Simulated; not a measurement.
# CH3F2SV at 11 levels of theory: results, times and hardware

CH3F2SV (SMILES [CH3][V]([F])([F])=[S]) has 8 atoms, and is taken here as neutral and with spin multiplicity 1. A run at the CCSD(T)/def2-TZVPP level (241 basis functions) needed 2.7 min, on 4 threads of an Intel Xeon Platinum 8488C (Sapphire Rapids).

Neighbour distances: V–S 1.99 Å, V–F 1.72 Å, V–C 1.99 Å, C–H 1.09 to 1.10 Å. Single points, run with an electronic-structure code. Hardware for each run: 4 threads of an Intel Xeon Platinum 8488C (Sapphire Rapids).

| Method | Basis | Energy (hartree) | Correlation energy (hartree) | HOMO–LUMO gap (eV) | Dipole (D) | Wall time | Notes |
| --- | --- | --- | --- | --- | --- | --- | --- |
| LDA | def2-TZVPP (241 functions) | −1576.95518 | – | 2.60 | – | 1.2 s |  |
| BLYP-D4 | def2-TZVPP (241 functions) | −1582.11341 | – | 2.64 | – | 1.9 s |  |
| B97M-V | def2-TZVPP (241 functions) | −1581.66372 | – | 3.06 | – | 5.5 s |  |
| r²SCAN-D4 | def2-TZVPP (241 functions) | −1581.92609 | – | 2.98 | 1.84 | 3.7 s | also forces |
| HSE06-D4 | def2-TZVPP (241 functions) | −1581.43456 | – | 4.16 | – | 3.5 s |  |
| LC-ωPBE | def2-TZVPP (241 functions) | −1581.59280 | – | 9.74 | – | 2.5 s |  |
| PBE0-D4 | def2-TZVPP (241 functions) | −1581.46015 | – | 4.94 | – | 2.7 s |  |
| B2PLYP | def2-TZVPP (241 functions) | −1581.64907 | – | – | – | 7.5 s | 13 frozen orbitals |
| MP2 | def2-QZVPP (424 functions) | −1580.66324 | −1.60086 | – | – | 64 s | 13 frozen orbitals |
| RPA@PBE | def2-TZVPP (241 functions) | −1581.10078 | −2.20527 | – | – | 4.8 s | 13 frozen orbitals |
| CCSD(T) | def2-TZVPP (241 functions) | −1580.55290 | −1.53031 | – | – | 2.7 min | 13 frozen orbitals |

At the same numerical settings on the same kind of machine, B2PLYP/def2-TZVPP took about 6.3 times as long as LDA/def2-TZVPP, RPA@PBE/def2-TZVPP about 4.0 times and CCSD(T)/def2-TZVPP about 130 times. No ratio to LDA/def2-TZVPP is drawn for r²SCAN-D4/def2-TZVPP or MP2/def2-QZVPP, since the runs differ in settings.

The CCSD(T)/def2-TZVPP run was launched with `dft run in.yaml --threads 4 --pin off --events-out ev --progress --plain --max-ram 10444MiB`.

Each time is the wall time of a single run on a host shared with other jobs, which makes it rough. The times of the program are those of a development build of December 2026. Unless noted, its times include a search for a lower state from other starts. The results hold for the settings shown, and need not be converged.
